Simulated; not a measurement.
# C2H6AlB at 6 levels of theory: results, times and hardware

C2H6AlB has 10 atoms, and is taken here as neutral and with spin multiplicity 1. A run at the CCSD(T)/def2-TZVPP level (219 basis functions) took 71 s, on 2 threads of an Arm Neoverse V2. Every run below took under five minutes.

Neighbour distances include: Al–C 1.95 to 1.96 Å, Al–B 2.53 Å, B–C 1.35 Å, Al–H 1.59 Å. Single points, computed with an electronic-structure code. Settings: def2-TZVPP (219 functions). Each one ran with 2 threads of an Arm Neoverse V2.

| Method | Energy (hartree) | Correlation energy (hartree) | HOMO–LUMO gap (eV) | Wall time | Notes |
| --- | --- | --- | --- | --- | --- |
| PBE-D4 | −346.80807 | – | – | 2.4 s |  |
| r²SCAN-D4 | −347.00595 | – | – | 4.9 s |  |
| B3LYP-D4 | −347.14782 | – | – | 2.8 s |  |
| PBE0-D4 | −346.85023 | – | 6.36 | 3.2 s |  |
| ωB97M-V | −347.02296 | – | – | 10 s |  |
| CCSD(T) | −346.41402 | −0.58349 | – | 71 s | 8 frozen orbitals |

With matching settings and hardware, r²SCAN-D4 took about 2.0 times as long as PBE-D4, ωB97M-V about 4.2 times and CCSD(T) about 29 times.

The CCSD(T) run was launched with `dft run in.yaml --threads 2 --pin off --events-out ev --progress --plain --max-ram 4352MiB`.

Each time is the wall time of a single run on a host shared with other jobs, which makes it rough. The times of the program are those of a development build of December 2026. Unless noted, its times include a search for a lower state from other starts. The results hold for the settings shown, and need not be converged.
